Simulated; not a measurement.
# ZnCl2 at 3 levels of theory: results, times and hardware

The system is a crystal of composition ZnCl2. A run at the HSE06 level (3 atoms, 6×6×6 k mesh) finished in 87 s, on 4 threads of an Arm Neoverse V1. Every run below took under five minutes.

Cell: 3 atoms, space group R3m, edges of 6.459 Å, angles of 30.7°, 20.78 Å³ per atom. Single points with forces and stress, computed with an electronic-structure code. Settings: no spin polarisation.
- PBE (plane waves to 420 eV with PAW; 6×6×6 mesh): 1.8 s on 4 threads of an Arm Neoverse N1; gap 3.32 eV, pressure 3.0 GPa, largest force 0.114 eV/Å
- r²SCAN (plane waves to 500 eV with PAW; 8×8×8 mesh; also bands on a path): 9.0 s on 2 threads of an Arm Neoverse V2; gap 3.93 eV, pressure 1.0 GPa, largest force 0.022 eV/Å
- HSE06 (plane waves to 420 eV with PAW; 6×6×6 mesh; also bands on a path and fields on a grid): 87 s on 4 threads of an Arm Neoverse V1; gap 4.69 eV, pressure 1.7 GPa, largest force 0.069 eV/Å

No ratio to PBE is drawn for r²SCAN or HSE06, since the runs differ in hardware and settings. The gap is 1.37 eV wider with HSE06 than with PBE.

The HSE06 run was launched with `dft run input.yaml --threads 4 --pin off --max-ram 5529MiB --backend cpu --events-out ev --progress --plain --runs-dir out`.

Each time is the wall time of a single run on a host shared with other jobs, which makes it rough. The times of the program are those of a development build of December 2026. Gaps are read on the k mesh, which can miss the band edges. The results hold for the settings shown, and need not be converged.
